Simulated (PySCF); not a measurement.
# BSiPH6: results and run times by method

BSiPH6 (SMILES BP[SiH3]) has 9 atoms, and is taken here as neutral and with spin multiplicity 1. A run at the G₀W₀@B3LYP/6-311++G(2d,2p) level (157 basis functions) finished in 31 s in PySCF, on 1 thread of an AMD EPYC 7R13 (Zen 3). Every run below took under a minute.

Neighbour distances include: Si–P 2.24 Å, B–P 1.85 Å, P–H 1.42 Å, Si–H 1.49 Å. NMR calculations, run with PySCF 2.14.0 (with in-house routines). Settings: pcSseg-2 (206 functions); density fitting. Each one ran with 1 thread of an Arm Neoverse V2.

| Method | Mean H shielding (ppm) | HOMO–LUMO gap (eV) | Wall time |
| --- | --- | --- | --- |
| BLYP | 25.85 | 3.68 | 16 s |
| PBE | 25.49 | 3.69 | 16 s |
| B3LYP | 25.93 | 5.19 | 13 s |
| B97-2 | 25.92 | 5.37 | 9.6 s |
| PBE0 | 25.66 | 5.59 | 9.7 s |

On like hardware and at like settings, PBE0 took about 0.60 times as long as PBE. A ratio under one can come from fewer iterations or a quieter host.

Another geometry was used too. Neighbour distances include: Si–P 2.22 Å, B–P 1.83 Å, P–H 1.38 Å, Si–H 1.46 to 1.47 Å. Single point, run with PySCF 2.14.0. Settings: 6-311++G(2d,2p) (157 functions). G₀W₀@B3LYP took 31 s on 1 thread of an AMD EPYC 7R13 (Zen 3). Result: HOMO–LUMO gap 9.09 eV.

The GW gap is that between quasiparticle levels.

The G₀W₀@B3LYP/6-311++G(2d,2p) run was launched with `OMP_NUM_THREADS=1 python calc.py`.

Times are wall-clock times, each measured once on a host shared with other jobs, which makes it rough. The results hold for the settings shown, and need not be converged.
